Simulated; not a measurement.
# The cost of calculations on C5H3BrO2S

C5H3BrO2S (SMILES O=C(O)c1cc(Br)cs1) has 12 atoms, and is taken here as neutral and with spin multiplicity 3, which need not be its ground state. A run at the PBE0/def2-SVPD level (238 basis functions) finished in 47 s, on 4 threads of an Arm Neoverse V1.

Neighbour distances include: C–Br 1.87 Å, C–S 1.71 to 1.72 Å, C–O 1.21 to 1.34 Å, C–C 1.38 to 1.47 Å. Single point, run with an electronic-structure code. Settings: def2-SVPD (238 functions); unrestricted. PBE0 took 47 s on 4 threads of an Arm Neoverse V1. Result: energy −3313.55022 hartree.

Another geometry was used too. Neighbour distances include: C–Br 1.89 Å, C–S 1.71 to 1.73 Å, C–O 1.20 to 1.34 Å, C–C 1.37 to 1.46 Å. Single point, computed with an electronic-structure code. Settings: def2-SVP (163 functions); unrestricted; no search from other starts. r²SCAN-D4 took 7.2 s on 4 threads of an Arm Neoverse V1. Result: energy −3314.12594 hartree.

The PBE0/def2-SVPD run was launched with `dft run input.yaml --threads 4 --pin off --max-ram 7830MiB --events-out events.jsonl --progress --plain --runs-dir runs`.

Each time is the wall time of a single run on a shared host, where other jobs can slow it. The times of the program are those of a development build of December 2026. Unless noted, its times include a search for a lower state from other starts. Results belong to these settings; their convergence is not shown here.
